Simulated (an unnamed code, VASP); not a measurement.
# Timings for Si32C33: HSE06 and more

The system is a supercell of composition Si32C33 with a charge of −1 per cell. A run at the HSE06 level (65 atoms, 1×1×1 shifted k mesh) took 4.5 min in the unnamed code, on 7 threads of an Arm Neoverse V2.

Cell: 65 atoms, edges of 8.714 Å, angles of 90°, 10.18 Å³ per atom. Single points with forces, populations and analysis of states, run with the unnamed code. Settings: a 1×1×1 shifted k mesh; spin-polarised; symmetry off. Each one ran with 7 threads of an Arm Neoverse V2.

| Method | Basis | Gap (eV) | Largest force (eV/Å) | Net moment (μB) | Wall time |
| --- | --- | --- | --- | --- | --- |
| r²SCAN | PAW, 500 eV | 0.66 | 0.706 | 1.00 | 52 s |
| HSE06 | PAW, 420 eV | – | 0.699 | – | 4.5 min |

No ratio is drawn from the two times, since the runs differ in settings. At one k point in this cell, the results of HSE06 may be off. The forces show that the atoms are well away from equilibrium.

The cell is the same as above. Single point with forces, stress and populations, run with VASP 6.6.1. Settings: plane waves to 520 eV with PAW (C, Si); a 1×1×1 shifted k mesh; spin-polarised; symmetry off. PBEsol result: no gap, largest force 0.225 eV/Å, net moment 0.50 μB.

Each time is the wall time of a single run on a host shared with other jobs, which makes it rough. The times of the unnamed code are those of a development build of December 2026. With spin, its times can include a search for a lower state. Gaps lie between the cell's highest filled and lowest empty level on the k mesh. The 1×1×1 mesh is coarse, and a denser one would cost more. The results hold for the settings shown, and need not be converged.
